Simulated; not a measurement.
# GaGeSiH4: results and run times by method

GaGeSiH4 has 7 atoms, and is taken here as neutral and with spin multiplicity 2. A run at the r²SCAN-D4/def2-SVP level (102 basis functions) finished in 3.9 s, on 2 threads of an Arm Neoverse V2. Every run below took under a minute.

Neighbour distances include: Ga–Ge 2.87 Å, Ge–Si 2.53 Å, Ga–Si 2.57 Å, Ge–H 1.55 to 1.69 Å. Single points, computed with an electronic-structure code. Settings: unrestricted. Hardware for each run: 2 threads of an Arm Neoverse V2.
- r²SCAN-D4 (def2-SVP, 102 functions; no search from other starts): 3.9 s; energy −4293.04166 hartree
- HF (STO-3G, 49 functions): 10 s; energy −4240.54992 hartree

No ratio is drawn from the two times, since the runs differ in settings. ⟨S²⟩ of the unrestricted determinant reaches 1.49, against 0.75 for a pure spin state.

The r²SCAN-D4/def2-SVP run was launched with `dft run input.yaml --threads 2 --pin off --max-ram 4350MiB --events-out events.jsonl --progress --plain --runs-dir runs`.

Times are wall-clock times, each measured once on a shared host, where other jobs can slow it. The times of the program are those of a development build of December 2026. Unless noted, its times include a search for a lower state from other starts. The results hold for the settings shown, and need not be converged.
